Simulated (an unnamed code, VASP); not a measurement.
# Li2TeS3 at 2 levels of theory: results, times and hardware

The system is a crystal of composition Li2TeS3. A relaxation of cell and atoms at the r²SCAN+rVV10 level (6 atoms, 8×8×8 k mesh) needed 3.9 min in the unnamed code, on 2 threads of an Arm Neoverse V2.

Starting cell: 6 atoms, space group Imm2, edges of 6.437 Å, angles of 131.9°, 60.8° and 145°, 18.77 Å³ per atom. Relaxation of cell and atoms, computed with the unnamed code. Settings: plane waves to 500 eV with PAW; an 8×8×8 k mesh; no spin polarisation. r²SCAN+rVV10 took 3.9 min on 2 threads of an Arm Neoverse V2. Result: relaxed volume 19.47 Å³/atom, no gap.

The cell is the same as at the start above. Single point with forces, stress and fields on a grid, computed with VASP 6.6.1. Settings: plane waves to 750 eV with PAW (Li_sv, S, Te); a 6×6×6 k mesh; no spin polarisation; PBEsol with 1 MPI rank on an Intel Xeon. Result: gap 0.01 eV, pressure 0.0 GPa, largest force 0.011 eV/Å.

The r²SCAN+rVV10 run was launched with `dft run input.yaml --threads 2 --pin off --max-ram 2211MiB --backend cpu --events-out ev --progress --plain --runs-dir out`.

Times are wall-clock times, each measured once on a host shared with other jobs, which makes it rough. The unnamed code was a development build of December 2026, and later builds may differ in speed. Gaps are read on the k mesh, which can miss the band edges. Results belong to these settings; their convergence is not shown here.
